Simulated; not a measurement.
# Timings for C2F6NO4S2: PBE and PBE0

C2F6NO4S2 has 15 atoms, and is taken here as neutral and with spin multiplicity 2. A run at the PBE0-D4/def2-SVP level (218 basis functions) finished in 22 s, on 4 threads of an Arm Neoverse V1.

Neighbour distances: S–O 1.48 Å, N–S 1.63 Å, C–S 1.89 Å, C–F 1.34 to 1.35 Å. Single points, computed with an electronic-structure code. Settings: def2-SVP (218 functions); unrestricted; no search from other starts. Hardware for each run: 4 threads of an Arm Neoverse V1.
- PBE-D4 (started from an earlier run): 8.5 s; energy −1824.71879 hartree
- PBE0-D4: 22 s; energy −1824.70108 hartree

No cost ratio is given, since the runs differ in settings.

The PBE0-D4 run was launched with `dft run in.yaml --threads 4 --pin off --events-out ev --progress --plain --max-ram 6963MiB`.

Each time is the wall time of a single run on a shared host, where other jobs can slow it. The times of the program are those of a development build of December 2026. The results hold for the settings shown, and need not be converged.
